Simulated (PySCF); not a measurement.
How long does ωB97X take for C2H3NYb?

C2H3NYb has 7 atoms, and is taken here with a charge of +3 and with spin multiplicity 1. A run at the ωB97X level (90 basis functions) took 4.5 s in PySCF, on 2 threads of an Arm Neoverse V1, building on an earlier run. Every run below took under ten seconds.

Neighbour distances include: Yb–N 2.07 Å, Yb–C 3.26 Å, C–N 1.19 Å, C–C 1.40 Å. Single points with forces, run with PySCF 2.14.0. Settings: Yb lcecp-1-SVP with ECP59, N def2-SVP, C def2-SVP, H def2-SVP (90 functions); density fitting; 13 f electrons in the core, outside the multiplicity; started from an earlier run. Each one ran with 2 threads of an Arm Neoverse V1.

Method  Energy (hartree)  HOMO–LUMO gap (eV)  Wall time
TPSS    −170.81974        3.92                6.2 s
ωB97X   −170.75482        10.29               4.5 s

No cost ratio is given, because of a start from an earlier run.

The ωB97X run was launched with:
    OMP_NUM_THREADS=2 python run.py

Each time is the wall time of a single run on a shared host, where other jobs can slow it. Results belong to these settings; their convergence is not shown here.
